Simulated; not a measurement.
Timings for Hf32O64Cl: PBE, HSE06 and more

The system is a supercell of composition Hf32O64Cl with a charge of +1 per cell. A run at the HSE06 level (97 atoms, 1×1×1 k mesh) finished in 28 s, on one NVIDIA H100 GPU and 4 threads of an AMD EPYC 7R13 (Zen 3), building on an earlier run. Every run below took under a minute.

Cell: 97 atoms, edges of 10.323, 10.425 and 10.705 Å, angles of 90°, 99.7° and 90°, 11.71 Å³ per atom. Single points with forces, computed with an electronic-structure code. Settings: no spin polarisation. Hardware for each run: one NVIDIA H100 GPU and 4 threads of an AMD EPYC 7R13 (Zen 3).

Method  Basis                         k mesh         Gap (eV)  Largest force (eV/Å)  Wall time  Notes
PBE     PAW (an earlier set), 420 eV  2×2×2 shifted  2.93      0.042                 20 s       started from an earlier run; also populations and analysis of states
r²SCAN  PAW (an earlier set), 500 eV  1×1×1          3.38      0.130                 6.6 s
HSE06   PAW (an earlier set), 420 eV  1×1×1          4.59      0.607                 28 s       started from an earlier run; also populations and analysis of states

No ratio to PBE is drawn for r²SCAN or HSE06, since the runs differ in settings.

Times are wall-clock times, each measured once on a shared host, where other jobs can slow it. Other jobs may have used the GPU too. The program was a development build of December 2026, and later builds may differ in speed. Gaps lie between the cell's highest filled and lowest empty level on the k mesh. Results belong to these settings; their convergence is not shown here.
